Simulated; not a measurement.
# ZrTi3C4: results and run times by method

The system is a crystal of composition ZrTi3C4. A run at the r²SCAN level (8 atoms, 8×8×12 k mesh) took 63 s, on 4 threads of an Intel Xeon Platinum 8259CL (Cascade Lake). Every run below took under five minutes.

Cell: 8 atoms, space group Cmmm, edges of 5.431, 5.431 and 3.143 Å, angles of 90°, 90° and 109.4°, 10.93 Å³ per atom. Single points with forces and stress, computed with an electronic-structure code. Settings: no spin polarisation. Each one ran with 4 threads of an Intel Xeon Platinum 8259CL (Cascade Lake).
- PBE (plane waves to 420 eV with PAW; 4×4×6 mesh): 1.9 s; no gap, pressure −0.1 GPa, largest force 0.009 eV/Å
- r²SCAN (plane waves to 500 eV with PAW; 8×8×12 mesh; also bands on a path, DOS, Bader charges and populations): 63 s; no gap, pressure −0.6 GPa, largest force 0.019 eV/Å

No cost ratio is given, since the runs differ in settings.

The r²SCAN run was launched with `dft run input.yaml --threads 4 --pin off --max-ram 8192MiB --backend cpu --events-out ev --progress --plain --runs-dir out`.

Times are wall-clock times, each measured once on a shared host, where other jobs can slow it. The program was a development build of December 2026, and later builds may differ in speed. Results belong to these settings; their convergence is not shown here.
